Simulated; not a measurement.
# What PBE and r²SCAN cost for Sn3C2

The system is a crystal of composition Sn3C2. A run at the r²SCAN level (15 atoms, 12×12×2 k mesh) finished in 2.1 min, on 1 thread of an Arm Neoverse V2.

Cell: 15 atoms, space group P-3m1, edges of 4.255, 4.255 and 23.604 Å, angles of 90°, 90° and 120°, 24.68 Å³ per atom. Single points with forces and stress, computed with an electronic-structure code. Settings: no spin polarisation. Hardware for each run: 1 thread of an Arm Neoverse V2.

| Method | Basis | k mesh | Gap (eV) | Pressure (GPa) | Largest force (eV/Å) | Wall time |
| --- | --- | --- | --- | --- | --- | --- |
| PBE | PAW, 420 eV | 6×6×1 | none | 0.1 | 0.047 | 12 s |
| r²SCAN | PAW, 500 eV | 12×12×2 | none | −1.6 | 0.165 | 2.1 min |

No ratio is drawn from the two times, since the runs differ in settings.

The r²SCAN run was launched with `dft run input.yaml --threads 1 --pin off --max-ram 2560MiB --backend cpu --events-out ev --progress --plain --runs-dir out`.

Each time is the wall time of a single run on a shared host, where other jobs can slow it. The times of the program are those of a development build of December 2026. The results hold for the settings shown, and need not be converged.
